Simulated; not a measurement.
# How long does CCSD(T) take for Si3NH6?

Si3NH6 (SMILES [Si]=[NH+][SiH2][SiH3]) has 10 atoms, and is taken here with a charge of +1 and with spin multiplicity 1. A run at the CCSD(T)/def2-SVP level (98 basis functions) finished in 4.5 s, on 1 thread of an Intel Xeon 6975P-C (Granite Rapids). Every run below took under ten seconds.

Neighbour distances: Si–Si 2.36 Å, Si–N 1.70 to 1.81 Å, Si–H 1.48 to 1.59 Å, N–H 1.03 Å. Single points, run with an electronic-structure code. Hardware for each run: 1 thread of an Intel Xeon 6975P-C (Granite Rapids).
- MP2 (def2-TZVPP, 241 functions; 16 frozen orbitals): 6.3 s; energy −925.10062 hartree, correlation energy −0.53814 hartree
- CCSD(T) (def2-SVP, 98 functions; 16 frozen orbitals): 4.5 s; energy −924.69523 hartree, correlation energy −0.51131 hartree

No ratio is drawn from the two times, since the runs differ in settings.

Another geometry was used too. Neighbour distances: Si–Si 2.33 Å, Si–N 1.65 to 1.88 Å, Si–H 1.46 to 1.48 Å, N–H 1.01 Å. Single point, computed with an electronic-structure code. Settings: def2-SVP (98 functions); no search from other starts. r²SCAN-D4 took 1.6 s on 1 thread of an Intel Xeon 6975P-C (Granite Rapids). Result: energy −926.12756 hartree, HOMO–LUMO gap 3.48 eV.

The CCSD(T)/def2-SVP run was launched with `dft run input.yaml --threads 1 --pin off --max-ram 2610MiB --events-out events.jsonl --progress --plain --runs-dir runs`.

Each time is the wall time of a single run on a shared host, where other jobs can slow it. The program was a development build of December 2026, and later builds may differ in speed. Unless noted, its times include a search for a lower state from other starts. The results hold for the settings shown, and need not be converged.
